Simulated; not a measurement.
# The cost of calculations on Be2N2H6

Be2N2H6 has 10 atoms, and is taken here as neutral and with spin multiplicity 3, which need not be its ground state. A run at the PBE0-D4/def2-TZVP level (136 basis functions) needed 8.0 s, on 4 threads of an Intel Xeon at 2.5 GHz. Every run below took under ten seconds.

Neighbour distances: Be–N 1.69 Å, Be–Be 2.22 Å, N–H 1.01 to 1.02 Å, Be–H 1.36 Å. Single points, run with an electronic-structure code. Settings: def2-TZVP (136 functions); unrestricted; no search from other starts. Each run used 4 threads of an Intel Xeon at 2.5 GHz.
- PBE-D4 (started from an earlier run): 3.4 s; energy −142.38864 hartree
- r²SCAN-D4 (started from an earlier run): 9.0 s; energy −142.50024 hartree
- PBE0-D4: 8.0 s; energy −142.39203 hartree

No ratio to PBE-D4 is drawn for r²SCAN-D4 or PBE0-D4, because of different settings or a start from an earlier run.

The PBE0-D4 run was launched with `dft run in.yaml --threads 4 --pin off --events-out ev --progress --plain --max-ram 3916MiB`.

Times are wall-clock times, each measured once on a host shared with other jobs, which makes it rough. The program was a development build of December 2026, and later builds may differ in speed. The results hold for the settings shown, and need not be converged.
